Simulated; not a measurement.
Timings for KVCu2S4: PBE, HSE06 and more

The system is a crystal of composition KVCu2S4. A run at the HSE06 level (16 atoms, 2×4×4 k mesh) finished in 3.2 min, on one NVIDIA H100 GPU and 2 threads of an AMD EPYC 7R13 (Zen 3). Every run below took under five minutes.

Cell: 16 atoms, space group Ama2, edges of 7.349, 9.378 and 9.378 Å, angles of 146.7°, 90° and 90°, 22.15 Å³ per atom. Single points with forces, stress and bands on a path, computed with an electronic-structure code. Settings: no spin polarisation. Hardware for each run: one NVIDIA H100 GPU and 2 threads of an AMD EPYC 7R13 (Zen 3).

Method  Basis        k mesh  Gap (eV)  Pressure (GPa)  Largest force (eV/Å)  Wall time
PBE     PAW, 420 eV  4×6×6   1.09      1.7             0.250                 26 s
r²SCAN  PAW, 500 eV  4×6×6   1.25      0.0             0.002                 17 s
HSE06   PAW, 420 eV  2×4×4   2.11      0.2             0.457                 3.2 min
PBE0    PAW, 420 eV  2×4×4   2.84      0.1             0.475                 4.4 min

No ratio to PBE is drawn for r²SCAN, HSE06 or PBE0, since the runs differ in settings. A busy host probably lengthened the runs of PBE and r²SCAN.

Starting cell: 16 atoms, space group Ama2, edges of 7.477, 9.499 and 9.499 Å, angles of 146.9°, 90° and 90°, 23.03 Å³ per atom. Relaxation of cell and atoms, run with an electronic-structure code. Settings: plane waves to 500 eV with PAW; a 4×4×4 k mesh; no spin polarisation. r²SCAN took 95 s on one NVIDIA H100 GPU and 2 threads of an AMD EPYC 7R13 (Zen 3). Result: relaxed volume 22.15 Å³/atom, gap 1.25 eV.

A busy host probably lengthened the run of r²SCAN.

Each time is the wall time of a single run on a shared host, where other jobs can slow it. Other jobs may have used the GPU too. The program was a development build of December 2026, and later builds may differ in speed. Gaps are read on the k mesh, which can miss the band edges. The results hold for the settings shown, and need not be converged.
